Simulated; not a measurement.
# Timings for AgSi127: r²SCAN and HSE06

The system is a supercell of composition AgSi127 with a charge of +2 per cell. A run at the HSE06 level (128 atoms, 1×1×1 shifted k mesh) took 3.2 min, on one NVIDIA GB300 GPU and 8 threads of an Arm Neoverse V2. Every run below took under five minutes.

Cell: 128 atoms, edges of 15.366 Å, angles of 60°, 20.04 Å³ per atom. Single points with forces, populations and analysis of states, computed with an electronic-structure code. Settings: a 1×1×1 shifted k mesh; spin-polarised; symmetry off. Each one ran with one NVIDIA GB300 GPU and 8 threads of an Arm Neoverse V2.

| Method | Basis | Gap (eV) | Largest force (eV/Å) | Net moment (μB) | Wall time |
| --- | --- | --- | --- | --- | --- |
| r²SCAN | PAW, 500 eV | 0.45 | 0.190 | 1.00 | 28 s |
| HSE06 | PAW, 420 eV | – | 0.394 | – | 3.2 min |

No ratio is drawn from the two times, since the runs differ in settings. At one k point in this cell, the results of HSE06 may be off.

The HSE06 run was launched with `dft run in.yaml --threads 8 --pin off --max-ram 118750MiB --runs-dir r --events-out ev --progress --plain --backend cuda --devices 0,`.

Times are wall-clock times, each measured once on a shared host, where other jobs can slow it. Other jobs may have used the GPU too. The times of the program are those of a development build of December 2026. With spin, its times can include a search for a lower state. Gaps lie between the cell's highest filled and lowest empty level on the k mesh. The results hold for the settings shown, and need not be converged.
